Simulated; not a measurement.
# Timings for C3H9CuOS: PBE, B3LYP and more

C3H9CuOS has 15 atoms, and is taken here with a charge of −1 and with spin multiplicity 2. A run at the B3LYP-D4/def2-TZVPD level (326 basis functions) needed 57 s, on 4 threads of an Arm Neoverse V1, building on an earlier run. Every run below took under five minutes.

Neighbour distances include: Cu–S 2.13 Å, Cu–O 1.77 Å, C–S 1.82 Å, C–O 1.38 Å. Single points, run with an electronic-structure code. Settings: def2-TZVPD (326 functions); unrestricted; no search from other starts. Hardware for each run: 4 threads of an Arm Neoverse V1.
- PBE-D4 (started from an earlier run): 36 s; energy −2233.13073 hartree
- B3LYP-D4 (started from an earlier run): 57 s; energy −2233.86897 hartree
- PBE0-D4: 2.1 min; energy −2233.16420 hartree

No ratio to PBE-D4 is drawn for B3LYP-D4 or PBE0-D4, because of different settings or a start from an earlier run. The highest filled level lies above zero in at least one run, where the extra charge is then held only by the finite basis.

The B3LYP-D4 run was launched with `dft run in.yaml --threads 4 --pin off --events-out ev --progress --plain --max-ram 8704MiB`.

Each time is the wall time of a single run on a shared host, where other jobs can slow it. The times of the program are those of a development build of December 2026. The results hold for the settings shown, and need not be converged.
